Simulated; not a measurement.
# What PBE and CCSD(T) cost for BSiNH8

BSiNH8 has 11 atoms, and is taken here as neutral and with spin multiplicity 1. A run at the CCSD(T)/def2-TZVPP level (216 basis functions) needed 67 s, on 2 threads of an Intel Xeon Platinum 8259CL (Cascade Lake).

Neighbour distances: B–N 1.38 Å, Si–H 1.48 to 1.49 Å, N–H 1.01 Å, B–H 1.20 Å. No bond of normal length joins BNH4 and SiH4, which come within 2.99 Å. Single points, computed with an electronic-structure code. Each one ran with 2 threads of an Intel Xeon Platinum 8259CL (Cascade Lake).

| Method | Basis | Energy (hartree) | Correlation energy (hartree) | HOMO–LUMO gap (eV) | Wall time | Notes |
| --- | --- | --- | --- | --- | --- | --- |
| BLYP-D4 | def2-TZVPP (216 functions) | −373.91891 | – | – | 3.8 s |  |
| PBE-D4 | def2-TZVPP (216 functions) | −373.67816 | – | – | 3.6 s |  |
| B97M-V | def2-TZVPP (216 functions) | −373.88178 | – | – | 12 s |  |
| r²SCAN-D4 | def2-TZVPP (216 functions) | −373.87330 | – | – | 6.5 s |  |
| HF | STO-3G (27 functions) | −368.37202 | – | – | 0.15 s |  |
| B3LYP-D4 | def2-TZVPP (216 functions) | −374.00738 | – | – | 3.7 s |  |
| PBE0-D4 | def2-TZVPP (216 functions) | −373.72576 | – | 8.84 | 5.5 s |  |
| ωB97M-V | def2-TZVPP (216 functions) | −373.87311 | – | – | 13 s |  |
| PBE-QIDH | def2-TZVPP (216 functions) | −373.62767 | – | – | 8.5 s | 7 frozen orbitals |
| MP2 | def2-QZVPP (424 functions) | −373.30488 | −0.50427 | – | 23 s | 7 frozen orbitals |
| RPA@PBE | def2-TZVPP (216 functions) | −373.62843 | −0.87891 | – | 8.0 s | 7 frozen orbitals |
| CCSD(T) | def2-TZVPP (216 functions) | −373.32826 | −0.54137 | – | 67 s | 7 frozen orbitals |

With matching settings and hardware, PBE-QIDH/def2-TZVPP took about 2.4 times as long as PBE-D4/def2-TZVPP, RPA@PBE/def2-TZVPP about 2.2 times and CCSD(T)/def2-TZVPP about 19 times. No ratio to PBE-D4/def2-TZVPP is drawn for MP2/def2-QZVPP, since the runs differ in settings.

The CCSD(T)/def2-TZVPP run was launched with `dft run in.yaml --threads 2 --pin off --events-out ev --progress --plain --max-ram 4352MiB`.

Times are wall-clock times, each measured once on a host shared with other jobs, which makes it rough. The program was a development build of December 2026, and later builds may differ in speed. Unless noted, its times include a search for a lower state from other starts. The results hold for the settings shown, and need not be converged.
